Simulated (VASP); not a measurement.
# The cost of calculations on Zr3Mn

The system is a crystal of composition Zr3Mn. A run at the r²SCAN level (4 atoms, 10×10×10 k mesh) took 17 min in VASP, with 1 MPI rank on an AMD EPYC (Zen 5).

Cell: 4 atoms, space group Pm-3m, edges of 4.373 Å, angles of 90°, 20.91 Å³ per atom. Single points with populations, computed with VASP 6.6.1. Settings: a 10×10×10 k mesh; spin-polarised.
- PBE (plane waves to 500 eV with PAW (Mn_pv, Zr_sv)): 4.4 min with 1 MPI rank on an Intel Xeon; no gap, pressure −0.2 GPa, net moment 3.49 μB
- r²SCAN (plane waves to 520 eV with PAW (Mn_pv, Zr_sv); also fields on a grid): 17 min with 1 MPI rank on an AMD EPYC (Zen 5); no gap, pressure 2.0 GPa, net moment 3.95 μB

No cost ratio is given, since the runs differ in hardware and settings. The time of r²SCAN includes a first step with PBE, which took 3.7 min.

Each step of the r²SCAN run was launched with `mpirun -np 1 vasp_std > vasp.out`.

Times are wall-clock times, each measured once on a shared host, where other jobs can slow it. Results belong to these settings; their convergence is not shown here.
